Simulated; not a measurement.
# Timings for Si2H4Se: HF and r²SCAN

Si2H4Se has 7 atoms, and is taken here as neutral and with spin multiplicity 1. A run at the r²SCAN-D4/def2-SVP level (88 basis functions) needed 6.4 s, on 1 thread of an Intel Xeon at 2.5 GHz (Skylake/Cascade Lake).

Neighbour distances: Si–Se 2.38 Å, Si–Si 2.30 Å, Se–H 1.43 Å, Si–H 1.51 Å. No bond of normal length joins Si2H2Se, H and H, which come within 0.79 Å. Single points, run with an electronic-structure code. Hardware for each run: 1 thread of an Intel Xeon at 2.5 GHz (Skylake/Cascade Lake).
- r²SCAN-D4 (def2-SVP, 88 functions; no search from other starts): 6.4 s; energy −2982.29322 hartree
- HF (STO-3G, 40 functions): 1.4 s; energy −2946.93539 hartree

No ratio is drawn from the two times, since the runs differ in settings. A busy host probably lengthened the run of r²SCAN-D4/def2-SVP.

The r²SCAN-D4/def2-SVP run was launched with `dft run input.yaml --threads 1 --pin off --max-ram 2610MiB --events-out events.jsonl --progress --plain --runs-dir runs`.

Each time is the wall time of a single run on a shared host, where other jobs can slow it. The times of the program are those of a development build of December 2026. Unless noted, its times include a search for a lower state from other starts. The results hold for the settings shown, and need not be converged.
